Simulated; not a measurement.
# CoHO2 at 9 levels of theory: results, times and hardware

CoHO2 has 4 atoms, and is taken here as neutral and with spin multiplicity 1. A run at the RPA@PBE/def2-SVP level (64 basis functions) needed 32 s, on 1 thread of an AMD EPYC 7R13 (Zen 3). Every run below took under five minutes.

Neighbour distances: Co–O 1.60 to 1.71 Å, Co–H 1.46 Å. Single points, run with an electronic-structure code. Settings: def2-SVP (64 functions); unrestricted. Each run used 1 thread of an AMD EPYC 7R13 (Zen 3).

| Method | Energy (hartree) | Correlation energy (hartree) | Wall time | Notes |
| --- | --- | --- | --- | --- |
| PBE | −1533.04514 | – | 22 s |  |
| revPBE | −1533.28985 | – | 25 s |  |
| r²SCAN | −1533.31354 | – | 2.0 min |  |
| HF | −1531.19559 | – | 35 s |  |
| B3LYP | −1533.39861 | – | 58 s |  |
| PBE0 | −1532.95130 | – | 58 s |  |
| ωB97M-V | −1533.20452 | – | 3.9 min |  |
| B2PLYP | −1532.88131 | – | 3.6 min | 11 frozen orbitals |
| RPA@PBE | −1532.07529 | −1.28955 | 32 s | 11 frozen orbitals |

No ratio to PBE is drawn for the higher levels, because of searches for a lower state. ⟨S²⟩ of the unrestricted determinant reaches 2.52, against 0.00 for a pure spin state.

The RPA@PBE run was launched with `dft run in.yaml --threads 1 --pin off --events-out ev --progress --plain --max-ram 4096MiB --backend cpu`.

Each time is the wall time of a single run on a host shared with other jobs, which makes it rough. The program was a development build of December 2026, and later builds may differ in speed. Unless noted, its times include a search for a lower state from other starts. Results belong to these settings; their convergence is not shown here.
